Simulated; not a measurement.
# The cost of calculations on C6H4FNSe

C6H4FNSe (SMILES C=C1C=CC(F)(C#N)[Se]1) has 13 atoms, and is taken here as neutral and with spin multiplicity 1. A run at the CCSD(T)/def2-SVP level (164 basis functions) took 78 s, on 4 threads of an Arm Neoverse V2. Every run below took under five minutes.

Neighbour distances include: C–Se 1.91 to 1.98 Å, C–F 1.37 Å, C–N 1.16 Å, C–C 1.34 to 1.50 Å. Single points, computed with an electronic-structure code. Hardware for each run: 4 threads of an Arm Neoverse V2.

| Method | Basis | Energy (hartree) | Correlation energy (hartree) | Wall time | Notes |
| --- | --- | --- | --- | --- | --- |
| MP2 | def2-TZVPP (352 functions) | −2784.98618 | −1.63977 | 13 s | 17 frozen orbitals |
| CCSD(T) | def2-SVP (164 functions) | −2784.03394 | −1.43362 | 78 s | 17 frozen orbitals |

No ratio is drawn from the two times, since the runs differ in settings.

Another geometry was used too. Neighbour distances include: C–Se 1.92 to 2.02 Å, C–F 1.38 Å, C–N 1.14 Å, C–C 1.33 to 1.50 Å. Single point, run with an electronic-structure code. Settings: def2-SVP (164 functions); no search from other starts. r²SCAN-D4 took 2.6 s on 4 threads of an Arm Neoverse V2. Result: energy −2786.32595 hartree.

The CCSD(T)/def2-SVP run was launched with `dft run input.yaml --threads 4 --pin off --max-ram 7830MiB --events-out events.jsonl --progress --plain --runs-dir runs`.

Each time is the wall time of a single run on a shared host, where other jobs can slow it. The program was a development build of December 2026, and later builds may differ in speed. Unless noted, its times include a search for a lower state from other starts. Results belong to these settings; their convergence is not shown here.
